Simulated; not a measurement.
Timings for AlSiN2H9O2: r²SCAN and PBE0

AlSiN2H9O2 has 15 atoms, and is taken here as neutral and with spin multiplicity 1. A geometry optimisation at the PBE0/cc-pVDZ level (137 basis functions) took 79 s, on 4 threads of an Arm Neoverse V1. Every run below took under five minutes.

Neighbour distances at the start include: Si–O 1.70 Å, Al–O 1.77 Å, Al–N 1.78 to 1.79 Å, Si–H 1.49 to 1.50 Å. No bond of normal length joins AlN2H5O and SiH4O, which come within 2.20 Å. Geometry optimisation, run with an electronic-structure code. Settings: cc-pVDZ (137 functions). PBE0 took 79 s on 4 threads of an Arm Neoverse V1. Result: energy −796.94417 hartree, dipole 1.97 D.

Neighbour distances at the start include: Si–O 1.67 Å, Al–O 1.76 Å, Al–N 1.78 Å, Si–H 1.48 to 1.49 Å. No bond of normal length joins AlN2H5O and SiH4O, which come within 2.20 Å. Geometry optimisation, run with an electronic-structure code. Settings: 6-31G* (116 functions). r²SCAN took 69 s on 4 threads of an Arm Neoverse V2. Result: energy −797.23248 hartree, dipole 2.31 D.

The PBE0/cc-pVDZ run was launched with:
    dft run input.yaml --threads 4 --pin off --max-ram 5120MiB --backend cpu --events-out ev --progress --plain --runs-dir out

Each time is the wall time of a single run on a shared host, where other jobs can slow it. The program was a development build of December 2026, and later builds may differ in speed. Unless noted, its times include a search for a lower state from other starts. The results hold for the settings shown, and need not be converged.
